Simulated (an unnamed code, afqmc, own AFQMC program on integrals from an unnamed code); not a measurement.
How long does AFQMC/CISD take for PdO3?

PdO3 has 4 atoms, and is taken here as neutral and with spin multiplicity 1. A run at the AFQMC/CISD/def2-SVP level (73 basis functions) needed 3.3 min in afqmc, on one NVIDIA H100 GPU and 2 threads of an AMD EPYC 7R13 (Zen 3), building on an earlier run.

Neighbour distances: Pd–O 1.68 to 1.72 Å. The geometry need not be a minimum. Single points, computed with the unnamed code. Settings: unrestricted; core potential.

Method   Basis                      Energy (hartree)  Hardware                                           Notes
PBE      def2-TZVP (133 functions)  −353.28514        1 × NVIDIA H100 + 1 thread, AMD EPYC 7R13 (Zen 3)
r²SCAN   def2-TZVP (133 functions)  −353.40818        1 × NVIDIA H100 + 1 thread, AMD EPYC 7R13 (Zen 3)
HF       def2-SVP (73 functions)    −351.07014        1 × NVIDIA H100 + 1 thread, AMD EPYC 7R13 (Zen 3)
B3LYP    def2-TZVP (133 functions)  −353.46439        1 × NVIDIA H100 + 1 thread, AMD EPYC 7R13 (Zen 3)
PBE0     def2-TZVP (133 functions)  −353.16044        1 × NVIDIA H100 + 1 thread, AMD EPYC 7R13 (Zen 3)
ωB97M-V  def2-TZVP (133 functions)  −353.24373        1 × NVIDIA H100 + 1 thread, AMD EPYC 7R13 (Zen 3)
B2PLYP   def2-SVP (73 functions)    −352.66017        1 thread, AMD EPYC 7R13 (Zen 3)                    7 frozen orbitals
B2PLYP   def2-TZVP (133 functions)  −353.05250        1 × NVIDIA H100 + 1 thread, AMD EPYC 7R13 (Zen 3)  7 frozen orbitals

No ratio to PBE/def2-TZVP is drawn for the higher levels, because of different hardware or settings or searches for a lower state. ⟨S²⟩ of the unrestricted determinant reaches 2.02, against 0.00 for a pure spin state.

The geometry is the same as above. Single point, computed with afqmc (an in-house AFQMC program). Settings: def2-SVP (73 functions); unrestricted; 28 correlated electrons; integrals made beforehand. AFQMC/CISD (phaseless, with the CISD trial state; statistical error 0.96 millihartree; time includes a release of the constraint) took 3.3 min on one NVIDIA H100 GPU and 2 threads of an AMD EPYC 7R13 (Zen 3). Result: energy −351.92010 hartree.

The AFQMC/CISD/def2-SVP run was launched with:
    afqmc ham --method phaseless --trial cisd --walkers 4000 --populations 20 --least-time 60 --time-step 0.005 --steps-per-block 50 --equilibration-blocks 40 --max-blocks 4000 --target-error 0.00032 --factor-cut 1e-05 --start spin_pure --seed 907 --release-times 0.24,0.48,0.8,1.2 --release-step 0.04 --release-every 5 --taylor-order 6

Each time is the wall time of a single run on a host shared with other jobs, which makes it rough. Other jobs may have used the GPU too. The unnamed code was a development build of December 2026. The results hold for the settings shown, and need not be converged.
